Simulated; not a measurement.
# How long does HSE06 take for ThPb?

The system is a crystal of composition ThPb. A run at the HSE06 level (4 atoms, 6×6×6 k mesh) needed 4.8 min, on 4 threads of an Intel Xeon Platinum 8259CL (Cascade Lake).

Starting cell: 4 atoms, space group I4_1/amd, edges of 6.488 Å, angles of 137.4°, 137.4° and 61.8°, 30.92 Å³ per atom. Relaxations at fixed volume, computed with an electronic-structure code. Settings: a 10×10×10 k mesh.
- PBE+SOC (plane waves to 420 eV with fully relativistic PAW; noncollinear spin; also populations): 3.8 min on 4 threads of an Intel Xeon Platinum 8259CL (Cascade Lake); no gap
- r²SCAN (plane waves to 500 eV with PAW; no spin polarisation): 45 s on 4 threads of an Arm Neoverse V2; no gap

No cost ratio is given, since the runs differ in hardware and settings.

The cell is the same as at the start above. Single point with forces and stress, run with an electronic-structure code. Settings: plane waves to 420 eV with PAW; a 6×6×6 k mesh; no spin polarisation. HSE06 took 4.8 min on 4 threads of an Intel Xeon Platinum 8259CL (Cascade Lake). Result: no gap, pressure −1.0 GPa.

The HSE06 run was launched with `dft run input.yaml --threads 4 --pin off --max-ram 8192MiB --backend cpu --events-out ev --progress --plain --runs-dir out`.

Each time is the wall time of a single run on a shared host, where other jobs can slow it. The times of the program are those of a development build of December 2026. With spin, its times can include a search for a lower state. Results belong to these settings; their convergence is not shown here.
